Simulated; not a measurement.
How long does PBE0 take for C2H8GeS?

C2H8GeS has 12 atoms, and is taken here with a charge of +1 and with spin multiplicity 2. A run at the PBE0/def2-TZVPD level (246 basis functions) needed 11 s, on 2 threads of an Intel Xeon Platinum 8488C (Sapphire Rapids). Every run below took under a minute.

Neighbour distances include: Ge–S 2.24 Å, Ge–C 1.95 Å, Ge–H 1.54 Å, S–H 1.35 Å. Single point, run with an electronic-structure code. Settings: def2-TZVPD (246 functions); unrestricted. PBE0 took 11 s on 2 threads of an Intel Xeon Platinum 8488C (Sapphire Rapids). Result: energy −2555.46947 hartree.

Another geometry was used too. Neighbour distances include: Ge–S 2.24 Å, Ge–C 1.95 Å, Ge–H 1.54 Å, S–H 1.34 Å. Single point with forces, computed with an electronic-structure code. Settings: def2-SVP (118 functions); restricted open-shell. r²SCAN+rVV10 took 6.0 s on 4 threads of an Intel Xeon 6975P-C (Granite Rapids). Result: energy −2555.28399 hartree.

The PBE0/def2-TZVPD run was launched with:
    dft run input.yaml --threads 2 --pin off --max-ram 4350MiB --events-out events.jsonl --progress --plain --runs-dir runs

Each time is the wall time of a single run on a shared host, where other jobs can slow it. The times of the program are those of a development build of December 2026. Unless noted, its times include a search for a lower state from other starts. Results belong to these settings; their convergence is not shown here.
